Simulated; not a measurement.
What PBE and r²SCAN cost for ZrTiO3

The system is a crystal of composition ZrTiO3. A run at the r²SCAN level (10 atoms, 6×6×8 k mesh) needed 36 s, on 1 thread of an Intel Xeon Platinum 8259CL (Cascade Lake). Every run below took under five minutes.

Starting cell: 10 atoms, space group P4/mbm, edges of 5.322, 5.322 and 3.908 Å, angles of 90°, 11.07 Å³ per atom. Relaxation of cell and atoms, computed with an electronic-structure code. Settings: plane waves to 420 eV with PAW; a 6×6×8 k mesh; no spin polarisation. PBE took 2.9 min on 1 thread of an Intel Xeon Platinum 8259CL (Cascade Lake). Result: relaxed volume 10.88 Å³/atom, no gap.

Another cell: 10 atoms, space group P4/mbm, edges of 5.233, 5.233 and 3.973 Å, angles of 90°, 10.88 Å³ per atom. Single point with forces and stress, run with an electronic-structure code. Settings: plane waves to 500 eV with PAW; a 6×6×8 k mesh; no spin polarisation. r²SCAN took 36 s on 1 thread of an Intel Xeon Platinum 8259CL (Cascade Lake). Result: no gap, pressure −3.9 GPa, largest force 0.100 eV/Å.

The r²SCAN run was launched with:
    dft run input.yaml --threads 1 --pin off --max-ram 2560MiB --backend cpu --events-out ev --progress --plain --runs-dir out

Each time is the wall time of a single run on a shared host, where other jobs can slow it. The program was a development build of December 2026, and later builds may differ in speed. The results hold for the settings shown, and need not be converged.
